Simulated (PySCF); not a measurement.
# Timings for C8H6: KT2, PBE0 and more

C8H6 (SMILES C#CC#CCC#CC) has 14 atoms, and is taken here as neutral and with spin multiplicity 1. An NMR calculation at the PBE0/pcSseg-1 level (166 basis functions) took 16 s in PySCF, on 1 thread of an Arm Neoverse V1. Every run below took under a minute.

Neighbour distances: C–C 1.20 to 1.46 Å, C–H 1.05 to 1.10 Å. NMR calculations, computed with PySCF 2.14.0 (with in-house routines). Settings: density fitting. Hardware for each run: 1 thread of an Arm Neoverse V1.
- KT2 (6-311G**, 180 functions): 31 s; mean C shielding 139.6 ppm, mean H shielding 29.64 ppm, HOMO–LUMO gap 4.60 eV
- OLYP (pcSseg-1, 166 functions): 26 s; mean C shielding 128.0 ppm, mean H shielding 29.35 ppm, HOMO–LUMO gap 4.65 eV
- PBE0 (pcSseg-1, 166 functions; also field gradients): 16 s; mean C shielding 127.3 ppm, mean H shielding 29.40 ppm, HOMO–LUMO gap 6.64 eV

No ratio to KT2/6-311G** is drawn for PBE0/pcSseg-1, since the runs differ in settings.

Each time is the wall time of a single run on a shared host, where other jobs can slow it. The results hold for the settings shown, and need not be converged.
